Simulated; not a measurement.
# The cost of calculations on CH2ClZn

CH2ClZn has 5 atoms, and is taken here with a charge of −1 and with spin multiplicity 1. A run at the CCSD(T)/def2-TZVPPD level (189 basis functions) took 77 s, on 2 threads of an Arm Neoverse V1.

Neighbour distances: Zn–C 2.00 Å, C–Cl 1.73 Å, Zn–H 1.62 Å. Single points, run with an electronic-structure code. Settings: def2-TZVPPD (189 functions). Each run used 2 threads of an Arm Neoverse V1.

| Method | Energy (hartree) | Correlation energy (hartree) | HOMO–LUMO gap (eV) | Wall time | Notes |
| --- | --- | --- | --- | --- | --- |
| PBE-D4 | −2278.30823 | – | – | 3.0 s |  |
| r²SCAN-D4 | −2278.74161 | – | – | 6.0 s |  |
| B3LYP-D4 | −2278.88834 | – | – | 4.4 s |  |
| PBE0-D4 | −2278.35630 | – | 2.54 | 4.0 s |  |
| ωB97M-V | −2278.66729 | – | – | 19 s |  |
| CCSD(T) | −2277.10756 | −0.89726 | – | 77 s | 15 frozen orbitals |

On like hardware and at like settings, r²SCAN-D4 took about 2.0 times as long as PBE-D4, ωB97M-V about 6.3 times and CCSD(T) about 25 times.

The CCSD(T) run was launched with `dft run in.yaml --threads 2 --pin off --events-out ev --progress --plain --max-ram 4352MiB`.

Times are wall-clock times, each measured once on a host shared with other jobs, which makes it rough. The program was a development build of December 2026, and later builds may differ in speed. Unless noted, its times include a search for a lower state from other starts. The results hold for the settings shown, and need not be converged.
